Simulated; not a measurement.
Sr5Ca3F16 at 2 levels of theory: results, times and hardware

The system is a periodic cell of composition Sr5Ca3F16. A run at the HSE06 level (96 atoms, 1×1×1 k mesh) took 28 s, on one NVIDIA GB200 GPU and 8 threads of an Arm Neoverse V2. Every run below took under a minute.

Cell: 96 atoms, space group Cm, edges of 11.268 Å, angles of 90°, 14.90 Å³ per atom. Single point with forces, populations and analysis of states, computed with an electronic-structure code. Settings: plane waves to 420 eV with PAW; a 1×1×1 k mesh; no spin polarisation. HSE06 took 28 s on one NVIDIA GB200 GPU and 8 threads of an Arm Neoverse V2. Result: gap 9.16 eV, largest force 0.015 eV/Å.

Starting cell: 96 atoms, space group P1, edges of 11.261 Å, angles of 90°, 14.88 Å³ per atom. Relaxation of the atoms and part of the cell, run with an electronic-structure code. Further output: populations. Settings: plane waves to 420 eV with PAW; a 1×1×1 shifted k mesh; no spin polarisation; symmetry off. PBEsol took 5.3 s on one NVIDIA GB200 GPU and 8 threads of an Arm Neoverse V2. Result: relaxed volume 14.90 Å³/atom, gap 7.40 eV.

The HSE06 run was launched with:
    dft run in.yaml --threads 8 --pin off --max-ram 118750MiB --runs-dir r --events-out ev --progress --plain --backend cuda --devices 0, --max-vram 170GiB

Times are wall-clock times, each measured once on a shared host, where other jobs can slow it. Other jobs may have used the GPU too. The program was a development build of December 2026, and later builds may differ in speed. Gaps are read on the k mesh, which can miss the band edges. The results hold for the settings shown, and need not be converged.
